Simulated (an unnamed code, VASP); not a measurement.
Timings for Pt8: r²SCAN

The system is a slab of composition Pt8. A relaxation of the atoms at the r²SCAN level (8 atoms, 12×9×1 k mesh) finished in 10 min in the unnamed code, on 2 threads of an Arm Neoverse V1.

Starting cell: 8 atoms, edges of 3.860, 3.860 and 28.852 Å, angles of 90°. Relaxation of the atoms, computed with VASP 6.6.1. Settings: plane waves to 520 eV with PAW (Pt); a 9×9×1 k mesh; no spin polarisation; LDA. Result: no gap.

Another structure of this composition, at the start: 8 atoms, edges of 2.786, 3.940 and 24.752 Å, angles of 90°. Relaxation of the atoms, run with the unnamed code. Further output: fields on a grid. Settings: plane waves to 500 eV with PAW; a 12×9×1 k mesh; no spin polarisation. r²SCAN took 10 min on 2 threads of an Arm Neoverse V1. Result: no gap.

The r²SCAN run was launched with:
    dft run input.yaml --threads 2 --pin off --max-ram 5120MiB --backend cpu --events-out ev --progress --plain --runs-dir out

Times are wall-clock times, each measured once on a shared host, where other jobs can slow it. The times of the unnamed code are those of a development build of December 2026. The results hold for the settings shown, and need not be converged.
